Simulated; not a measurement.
# WH5OCl at 2 levels of theory: results, times and hardware

WH5OCl has 8 atoms, and is taken here as neutral and with spin multiplicity 1. A geometry optimisation at the B3LYP/def2-SVP level (89 basis functions) needed 58 s, on 1 thread of an Arm Neoverse V1. Every run below took under five minutes.

Neighbour distances at the start: W–O 1.83 Å, W–H 1.69 to 1.73 Å, Cl–H 1.34 Å, O–H 0.98 Å. No bond of normal length joins WH4O and HCl, which come within 1.89 Å. Geometry optimisation, computed with an electronic-structure code. Settings: def2-SVP (89 functions); core potential. B3LYP took 58 s on 1 thread of an Arm Neoverse V1. Result: energy −605.28018 hartree, dipole 1.47 D.

Neighbour distances at the start: W–O 1.83 Å, W–H 1.69 to 1.72 Å, Cl–H 1.35 Å, O–H 1.00 Å. No bond of normal length joins WH4O and HCl, which come within 2.29 Å. Geometry optimisation, computed with an electronic-structure code. Settings: def2-SVP (89 functions); core potential. PBE took 80 s on 1 thread of an Arm Neoverse V2. Result: energy −605.06563 hartree, dipole 1.98 D.

The B3LYP run was launched with `dft run input.yaml --threads 1 --pin off --max-ram 2048MiB --backend cpu --events-out ev --progress --plain --runs-dir out`.

Times are wall-clock times, each measured once on a host shared with other jobs, which makes it rough. The times of the program are those of a development build of December 2026. Unless noted, its times include a search for a lower state from other starts. The results hold for the settings shown, and need not be converged.
